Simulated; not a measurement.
# Si2NH5F at 2 levels of theory: results, times and hardware

Si2NH5F (SMILES F[SiH3].[NH][SiH]) has 9 atoms, and is taken here as neutral and with spin multiplicity 2. A run at the r²SCAN-D4/def2-SVP level (89 basis functions) finished in 1.3 s, on 2 threads of an Intel Xeon 6975P-C (Granite Rapids). Every run below took under ten seconds.

Neighbour distances: Si–F 1.62 Å, Si–N 1.61 Å, Si–H 1.45 to 1.47 Å, N–H 1.01 Å. No bond of normal length joins SiH3F and SiNH2, which come within 2.95 Å. Single points, computed with an electronic-structure code. Settings: unrestricted. Each one ran with 2 threads of an Intel Xeon 6975P-C (Granite Rapids).

| Method | Basis | Energy (hartree) | Wall time | Notes |
| --- | --- | --- | --- | --- |
| r²SCAN-D4 | def2-SVP (89 functions) | −736.08929 | 1.3 s | no search from other starts |
| HF | STO-3G (33 functions) | −725.74413 | 0.36 s |  |

No ratio is drawn from the two times, since the runs differ in settings. ⟨S²⟩ of the unrestricted determinant reaches 1.35, against 0.75 for a pure spin state.

The r²SCAN-D4/def2-SVP run was launched with `dft run input.yaml --threads 2 --pin off --max-ram 4350MiB --events-out events.jsonl --progress --plain --runs-dir runs`.

Times are wall-clock times, each measured once on a host shared with other jobs, which makes it rough. The program was a development build of December 2026, and later builds may differ in speed. Unless noted, its times include a search for a lower state from other starts. Results belong to these settings; their convergence is not shown here.
